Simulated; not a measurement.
# Timings for CH3BF: HF and r²SCAN

CH3BF has 6 atoms, and is taken here with a charge of +1 and with spin multiplicity 1. A run at the r²SCAN-D4/def2-SVP level (57 basis functions) needed 0.38 s, on 2 threads of an Intel Xeon 6975P-C (Granite Rapids). Every run below took under ten seconds.

Neighbour distances: B–F 1.39 Å, B–C 1.36 Å, F–H 0.96 Å, C–H 1.08 Å. Single points, run with an electronic-structure code. Each one ran with 2 threads of an Intel Xeon 6975P-C (Granite Rapids).

| Method | Basis | Energy (hartree) | HOMO–LUMO gap (eV) | Wall time | Notes |
| --- | --- | --- | --- | --- | --- |
| r²SCAN-D4 | def2-SVP (57 functions) | −163.93783 | 3.65 | 0.38 s | no search from other starts |
| HF | STO-3G (18 functions) | −161.19272 | – | 0.06 s |  |

No ratio is drawn from the two times, since the runs differ in settings.

The r²SCAN-D4/def2-SVP run was launched with `dft run input.yaml --threads 2 --pin off --max-ram 4350MiB --events-out events.jsonl --progress --plain --runs-dir runs`.

Each time is the wall time of a single run on a shared host, where other jobs can slow it. The program was a development build of December 2026, and later builds may differ in speed. Unless noted, its times include a search for a lower state from other starts. The results hold for the settings shown, and need not be converged.
